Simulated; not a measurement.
# The cost of calculations on CH4GeSi

CH4GeSi has 7 atoms, and is taken here as neutral and with spin multiplicity 1. A run at the CCSD(T)/def2-TZVPP level (177 basis functions) needed 44 s, on 2 threads of an Arm Neoverse V2.

Neighbour distances include: Ge–C 1.80 Å, Si–C 1.84 Å, Ge–H 1.53 to 1.54 Å, Si–H 1.53 Å. Single points, computed with an electronic-structure code. Settings: def2-TZVPP (177 functions). Hardware for each run: 2 threads of an Arm Neoverse V2.

| Method | Energy (hartree) | Correlation energy (hartree) | HOMO–LUMO gap (eV) | Wall time | Notes |
| --- | --- | --- | --- | --- | --- |
| PBE-D4 | −2406.40510 | – | – | 1.8 s |  |
| r²SCAN-D4 | −2406.85540 | – | – | 4.0 s |  |
| B3LYP-D4 | −2407.00181 | – | – | 2.8 s |  |
| PBE0-D4 | −2406.48733 | – | 3.32 | 2.6 s |  |
| ωB97M-V | −2406.75746 | – | – | 9.0 s |  |
| CCSD(T) | −2404.98617 | −0.57960 | – | 44 s | 15 frozen orbitals |

With matching settings and hardware, r²SCAN-D4 took about 2.2 times as long as PBE-D4, ωB97M-V about 5.0 times and CCSD(T) about 24 times.

The CCSD(T) run was launched with `dft run in.yaml --threads 2 --pin off --events-out ev --progress --plain --max-ram 4352MiB`.

Each time is the wall time of a single run on a host shared with other jobs, which makes it rough. The program was a development build of December 2026, and later builds may differ in speed. Unless noted, its times include a search for a lower state from other starts. Results belong to these settings; their convergence is not shown here.
